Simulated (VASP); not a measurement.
# Timings for Cs2HgBr6: PBE and HSE06

The system is a crystal of composition Cs2HgBr6. A run at the HSE06 level (9 atoms, 2×2×2 k mesh) needed 7.5 min in VASP, with 1 MPI rank on an AMD EPYC 7R13 (Zen 3). Every run below took under ten minutes.

Cell: 9 atoms, space group Fm-3m, edges of 7.571 Å, angles of 60°, 34.09 Å³ per atom. Single points with forces and stress, run with VASP 6.6.1. Settings: no spin polarisation.
- PBE (plane waves to 500 eV with PAW (Br, Cs_sv, Hg); 3×3×3 mesh; also fields on a grid): 2.7 min with 1 MPI rank on an Intel Xeon Platinum 8481C (Sapphire Rapids); no gap, pressure 7.4 GPa, largest force 2.694 eV/Å
- HSE06 (plane waves to 400 eV with PAW (Br, Cs_sv, Hg); 2×2×2 mesh; PRECFOCK = Fast): 7.5 min with 1 MPI rank on an AMD EPYC 7R13 (Zen 3); no gap, pressure 6.5 GPa, largest force 2.451 eV/Å

No ratio is drawn from the two times, since the runs differ in hardware and settings. The forces show that the atoms are well away from equilibrium. The time of HSE06 includes a first step with PBE, which took 37 s.

Each step of the HSE06 run was launched with `mpirun -np 1 vasp_std > vasp.out`.

Times are wall-clock times, each measured once on a host shared with other jobs, which makes it rough. The 2×2×2 mesh is coarse, and a denser one would cost more. Results belong to these settings; their convergence is not shown here.
